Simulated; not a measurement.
# The cost of calculations on Ga5H5

Ga5H5 has 10 atoms, and is taken here with a charge of −1 and with spin multiplicity 2. A run at the PBE-QIDH/def2-SVP level (185 basis functions) needed 26 s, on 4 threads of an Arm Neoverse V1, building on an earlier run. Every run below took under a minute.

Neighbour distances: Ga–Ga 2.42 to 2.78 Å, Ga–H 1.56 to 1.87 Å. Single points, computed with an electronic-structure code. Settings: def2-SVP (185 functions); unrestricted; no search from other starts. Hardware for each run: 4 threads of an Arm Neoverse V1.

| Method | Energy (hartree) | Wall time | Notes |
| --- | --- | --- | --- |
| PBE-D4 | −9624.65281 | 7.0 s | started from an earlier run |
| PBE0-D4 | −9624.83879 | 20 s |  |
| PBE-QIDH | −9623.08583 | 26 s | 45 frozen orbitals; started from an earlier run |

No ratio to PBE-D4 is drawn for PBE0-D4 or PBE-QIDH, because of different settings or a start from an earlier run. The highest filled level lies above zero in at least one run, where the extra charge is then held only by the finite basis.

The PBE-QIDH run was launched with `dft run in.yaml --threads 4 --pin off --events-out ev --progress --plain --max-ram 4787MiB`.

Each time is the wall time of a single run on a host shared with other jobs, which makes it rough. The times of the program are those of a development build of December 2026. Results belong to these settings; their convergence is not shown here.
